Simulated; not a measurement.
What HF and r²SCAN cost for GeSiHOF

GeSiHOF has 5 atoms, and is taken here as neutral and with spin multiplicity 1. A run at the r²SCAN-D4/def2-SVP level (83 basis functions) took 1.5 s, on 1 thread of an Intel Xeon Platinum 8488C (Sapphire Rapids). Every run below took under ten seconds.

Neighbour distances include: Ge–Si 2.85 Å, Ge–F 1.84 Å, Ge–O 2.24 Å, Si–O 1.53 Å. Single points, run with an electronic-structure code. Hardware for each run: 1 thread of an Intel Xeon Platinum 8488C (Sapphire Rapids).

Method     Basis                    Energy (hartree)  Wall time  Notes
r²SCAN-D4  def2-SVP (83 functions)  −2541.58743       1.5 s      no search from other starts
HF         STO-3G (38 functions)    −2509.72240       0.28 s

No ratio is drawn from the two times, since the runs differ in settings.

The r²SCAN-D4/def2-SVP run was launched with:
    dft run input.yaml --threads 1 --pin off --max-ram 2610MiB --events-out events.jsonl --progress --plain --runs-dir runs

Each time is the wall time of a single run on a host shared with other jobs, which makes it rough. The program was a development build of December 2026, and later builds may differ in speed. Unless noted, its times include a search for a lower state from other starts. Results belong to these settings; their convergence is not shown here.
